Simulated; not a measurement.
# Timings for InBSiH3F: HF and r²SCAN

InBSiH3F has 7 atoms, and is taken here as neutral and with spin multiplicity 1. A run at the r²SCAN-D4/def2-SVP level (87 basis functions) took 3.3 s, on 1 thread of an Arm Neoverse V2. Every run below took under ten seconds.

Neighbour distances: In–Si 2.77 Å, Si–F 1.68 Å, B–Si 1.98 Å, B–H 1.18 to 1.26 Å. Single points, run with an electronic-structure code. Each one ran with 1 thread of an Arm Neoverse V2.
- r²SCAN-D4 (def2-SVP, 87 functions; no search from other starts; core potential): 3.3 s; energy −605.91024 hartree
- HF (STO-3G, 49 functions): 0.64 s; energy −6092.53506 hartree

No ratio is drawn from the two times, since the runs differ in settings.

The r²SCAN-D4/def2-SVP run was launched with `dft run input.yaml --threads 1 --pin off --max-ram 2610MiB --events-out events.jsonl --progress --plain --runs-dir runs`.

Times are wall-clock times, each measured once on a shared host, where other jobs can slow it. The times of the program are those of a development build of December 2026. Unless noted, its times include a search for a lower state from other starts. Results belong to these settings; their convergence is not shown here.
